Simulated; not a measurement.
# CH5BSi: results and run times by method

CH5BSi has 8 atoms, and is taken here as neutral and with spin multiplicity 1. A run at the CCSD(T)/def2-TZVPP level (174 basis functions) took 14 s, on 2 threads of an Intel Xeon Platinum 8223CL.

Neighbour distances: B–Si 1.98 Å, B–C 1.38 Å, Si–H 1.49 Å, C–H 1.09 Å. Single points, computed with an electronic-structure code. Settings: def2-TZVPP (174 functions). Each run used 2 threads of an Intel Xeon Platinum 8223CL.
- PBE-D4: 1.4 s; energy −355.15837 hartree
- r²SCAN-D4: 2.0 s; energy −355.33830 hartree
- B3LYP-D4: 1.7 s; energy −355.45298 hartree
- PBE0-D4: 1.9 s; energy −355.19978 hartree, HOMO–LUMO gap 4.80 eV
- ωB97M-V: 4.3 s; energy −355.34358 hartree
- CCSD(T) (7 frozen orbitals): 14 s; energy −354.80045 hartree, correlation energy −0.44228 hartree

On like hardware and at like settings, r²SCAN-D4 took about 1.4 times as long as PBE-D4, ωB97M-V about 3.0 times and CCSD(T) about 9.7 times.

The CCSD(T) run was launched with `dft run in.yaml --threads 2 --pin off --events-out ev --progress --plain --max-ram 4352MiB`.

Each time is the wall time of a single run on a shared host, where other jobs can slow it. The program was a development build of December 2026, and later builds may differ in speed. Unless noted, its times include a search for a lower state from other starts. The results hold for the settings shown, and need not be converged.
